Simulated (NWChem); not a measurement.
# CH6O3Ti at 5 levels of theory: results, times and hardware

CH6O3Ti (SMILES [CH3][Ti]([OH])([OH])[OH]) has 11 atoms, and is taken here as neutral and with spin multiplicity 1. A run at the CCSD(T)/6-31G level (75 basis functions) took 2.3 min in NWChem, on 1 thread of an AMD EPYC 9R45 (Zen 5).

Neighbour distances: Ti–O 1.78 to 1.80 Å, Ti–C 2.07 Å, O–H 0.95 to 0.96 Å, C–H 1.09 Å. Single points, computed with NWChem 7.3.0.
- HF (def2-SVP, 117 functions; also forces): 49 s on 1 thread of an Intel Xeon Platinum 8488C (Sapphire Rapids); energy −1114.16878 hartree, HOMO–LUMO gap 12.61 eV, dipole 2.95 D
- B3LYP (6-31G*; Cartesian functions; also forces): 2.1 min on 1 thread of an AMD EPYC 7R43 (Zen 3); energy −1116.96340 hartree
- PBE0 (def2-SVP, 117 functions; also forces): 50 s on 1 thread of an Intel Xeon Platinum 8488C (Sapphire Rapids); energy −1116.20387 hartree, HOMO–LUMO gap 6.56 eV, dipole 2.90 D
- MP2 (6-31G, 75 functions; 9 frozen orbitals; also forces): 50 s on 1 thread of an AMD EPYC 9R45 (Zen 5); energy −1115.06444 hartree, correlation energy −0.71647 hartree
- CCSD(T) (6-31G, 75 functions; 9 frozen orbitals): 2.3 min on 1 thread of an AMD EPYC 9R45 (Zen 5); energy −1115.11204 hartree, correlation energy −0.76406 hartree

No ratio to HF/def2-SVP is drawn for the higher levels, since the runs differ in hardware or settings. MP2/6-31G gives 94 % of the correlation energy of CCSD(T)/6-31G.

The CCSD(T)/6-31G run was launched with `nwchem mymol.nw > mymol.out`.

Times are wall-clock times, each measured once on a shared host, where other jobs can slow it. The results hold for the settings shown, and need not be converged.
